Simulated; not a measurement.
# C2H8FNSi at 2 levels of theory: results, times and hardware

C2H8FNSi has 13 atoms, and is taken here with a charge of −1 and with spin multiplicity 2. A run at the PBE0/pcseg-2 level (266 basis functions) needed 60 s, on 4 threads of an Arm Neoverse V1. Every run below took under five minutes.

Neighbour distances include: Si–C 1.91 Å, C–F 1.44 Å, C–N 1.41 Å, C–C 1.51 Å. Single point with forces, run with an electronic-structure code. Settings: pcseg-2 (266 functions); restricted open-shell. PBE0 took 60 s on 4 threads of an Arm Neoverse V1. Result: energy −524.78033 hartree.

Another geometry was used too. Neighbour distances include: Si–C 2.14 Å, C–F 1.61 Å, C–N 1.58 Å, C–C 1.69 Å. The geometry need not be a minimum. Single point with forces, computed with an electronic-structure code. Settings: aug-cc-pVDZ (191 functions); unrestricted. RPBE took 31 s on 4 threads of an Arm Neoverse V1. Result: energy −525.01310 hartree.

The PBE0/pcseg-2 run was launched with `dft run in.yaml --threads 4 --pin off --events-out ev --progress --plain --max-ram 10444MiB`.

Each time is the wall time of a single run on a host shared with other jobs, which makes it rough. The program was a development build of December 2026, and later builds may differ in speed. Unless noted, its times include a search for a lower state from other starts. The results hold for the settings shown, and need not be converged.
